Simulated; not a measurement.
# Ti2Se4: results and run times by method

Ti2Se4 has 6 atoms, and is taken here as neutral and with spin multiplicity 1. A run at the RPA@PBE/def2-TZVP level (282 basis functions) took 13 s, on 4 threads of an Intel Xeon Platinum 8488C (Sapphire Rapids), building on an earlier run. Every run below took under a minute.

Neighbour distances: Se–Se 2.42 Å, Ti–Se 2.37 to 2.78 Å, Ti–Ti 2.39 Å. Single points, computed with an electronic-structure code. Settings: no search from other starts. Each run used 4 threads of an Intel Xeon Platinum 8488C (Sapphire Rapids).

| Method | Basis | Energy (hartree) | Correlation energy (hartree) | HOMO–LUMO gap (eV) | Dipole (D) | Wall time | Notes |
| --- | --- | --- | --- | --- | --- | --- | --- |
| PBE-D4 | def2-TZVP (282 functions) | −11303.57985 | – | 1.07 | – | 4.2 s | started from an earlier run |
| r²SCAN-D4 | def2-TZVP (282 functions) | −11305.32904 | – | 1.39 | 2.60 | 12 s | started from an earlier run; also forces |
| HF | def2-TZVP (282 functions) | −11296.34233 | – | 7.34 | – | 18 s | started from an earlier run |
| B3LYP-D4 | 6-31G (162 functions) | −11303.97763 | – | 2.58 | – | 6.0 s |  |
| PBE0-D4 | def2-TZVP (282 functions) | −11303.87135 | – | 2.92 | – | 15 s | started from an earlier run |
| r²SCANh-D4 | def2-TZVP (282 functions) | −11305.27710 | – | 2.14 | – | 18 s | started from an earlier run |
| B2PLYP | def2-TZVP (282 functions) | −11303.57121 | – | – | – | 49 s | 46 frozen orbitals; started from an earlier run; also forces |
| MP2 | def2-TZVP (282 functions) | −11298.27427 | −1.93194 | – | – | 56 s | 46 frozen orbitals; started from an earlier run |
| RPA@PBE | def2-TZVP (282 functions) | −11298.90762 | −2.76326 | – | – | 13 s | 46 frozen orbitals; started from an earlier run |

No ratio to PBE-D4/def2-TZVP is drawn for the higher levels, because of different settings or a start from an earlier run.

The RPA@PBE/def2-TZVP run was launched with `dft run in.yaml --threads 4 --pin off --events-out ev --progress --plain --max-ram 8704MiB`.

Times are wall-clock times, each measured once on a shared host, where other jobs can slow it. The program was a development build of December 2026, and later builds may differ in speed. The results hold for the settings shown, and need not be converged.
